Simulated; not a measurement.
# Timings for C2H3AlP: HF and r²SCAN

C2H3AlP (SMILES [AlH2][CH]=C=[P-]) has 7 atoms, and is taken here with a charge of −1 and with spin multiplicity 1. A run at the r²SCAN-D4/def2-SVPD level (112 basis functions) took 3.3 s, on 2 threads of an Intel Xeon at 2.5 GHz (Skylake/Cascade Lake). Every run below took under ten seconds.

Neighbour distances include: C–P 1.59 Å, Al–C 1.91 Å, C–C 1.34 Å, Al–H 1.58 to 1.59 Å. Single points, computed with an electronic-structure code. Hardware for each run: 2 threads of an Intel Xeon at 2.5 GHz (Skylake/Cascade Lake).
- r²SCAN-D4 (def2-SVPD, 112 functions; no search from other starts): 3.3 s; energy −661.44638 hartree, HOMO–LUMO gap 2.25 eV
- HF (STO-3G, 31 functions): 0.37 s; energy −652.19908 hartree

No ratio is drawn from the two times, since the runs differ in settings. The highest filled level lies above zero in at least one run, where the extra charge is then held only by the finite basis.

The r²SCAN-D4/def2-SVPD run was launched with `dft run input.yaml --threads 2 --pin off --max-ram 4350MiB --events-out events.jsonl --progress --plain --runs-dir runs`.

Times are wall-clock times, each measured once on a host shared with other jobs, which makes it rough. The program was a development build of December 2026, and later builds may differ in speed. Unless noted, its times include a search for a lower state from other starts. Results belong to these settings; their convergence is not shown here.
